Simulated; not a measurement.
# The cost of calculations on NaZr31O64

The system is a supercell of composition NaZr31O64 with a charge of −1 per cell. A run at the HSE06 level (96 atoms, 1×1×1 shifted k mesh) took 1.9 min, on one NVIDIA GB200 GPU and 8 threads of an Arm Neoverse V2. Every run below took under five minutes.

Cell: 96 atoms, edges of 10.241, 10.241 and 10.568 Å, angles of 90°, 11.55 Å³ per atom. Single points with forces, computed with an electronic-structure code. Settings: a 1×1×1 k mesh; spin-polarised; total moment held. Each one ran with 8 threads of an Intel Xeon Platinum 8488C (Sapphire Rapids).

| Method | Basis | Gap (eV) | Largest force (eV/Å) | Net moment (μB) | Wall time | Notes |
| --- | --- | --- | --- | --- | --- | --- |
| PBE | PAW (an earlier set), 420 eV | 0.22 | 0.024 | 2.00 | 10 s | started from an earlier run |
| r²SCAN | PAW (an earlier set), 500 eV | 0.40 | 0.572 | 2.00 | 48 s |  |

No cost ratio is given, since the runs differ in settings.

Another structure of this composition: 96 atoms, edges of 10.256, 10.423 and 10.590 Å, angles of 90°, 99.6° and 90°, 11.63 Å³ per atom. Single point with forces, populations and analysis of states, computed with an electronic-structure code. Settings: plane waves to 420 eV with PAW; a 1×1×1 shifted k mesh; spin-polarised; symmetry off. HSE06 took 1.9 min on one NVIDIA GB200 GPU and 8 threads of an Arm Neoverse V2. Result: gap 0.37 eV, largest force 2.702 eV/Å, net moment 2.00 μB.

The forces show that the atoms are well away from equilibrium.

The HSE06 run was launched with `dft run in.yaml --threads 8 --pin off --max-ram 118750MiB --runs-dir r --events-out ev --progress --plain --backend cuda --devices 0, --max-vram 170GiB`.

Each time is the wall time of a single run on a host shared with other jobs, which makes it rough. Other jobs may have used the GPU too. The times of the program are those of a development build of December 2026. With spin, its times can include a search for a lower state. Gaps lie between the cell's highest filled and lowest empty level on the k mesh. The results hold for the settings shown, and need not be converged.
